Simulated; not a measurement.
# InAlSiNH4 at 2 levels of theory: results, times and hardware

InAlSiNH4 has 8 atoms, and is taken here with a charge of +1 and with spin multiplicity 1. A run at the r²SCAN-D4/def2-SVP level (96 basis functions) took 1.6 s, on 1 thread of an Intel Xeon 6975P-C (Granite Rapids).

Neighbour distances include: In–Al 3.01 Å, Al–Si 2.86 Å, Si–N 1.59 Å, Al–N 2.01 Å. Single points, computed with an electronic-structure code. Each one ran with 1 thread of an Intel Xeon 6975P-C (Granite Rapids).

| Method | Basis | Energy (hartree) | HOMO–LUMO gap (eV) | Wall time | Notes |
| --- | --- | --- | --- | --- | --- |
| r²SCAN-D4 | def2-SVP (96 functions) | −778.67569 | 3.28 | 1.6 s | no search from other starts; core potential |
| HF | STO-3G (54 functions) | −6263.27218 | – | 0.61 s |  |

No cost ratio is given, since the runs differ in settings.

The r²SCAN-D4/def2-SVP run was launched with `dft run input.yaml --threads 1 --pin off --max-ram 2610MiB --events-out events.jsonl --progress --plain --runs-dir runs`.

Times are wall-clock times, each measured once on a host shared with other jobs, which makes it rough. The program was a development build of December 2026, and later builds may differ in speed. Unless noted, its times include a search for a lower state from other starts. The results hold for the settings shown, and need not be converged.
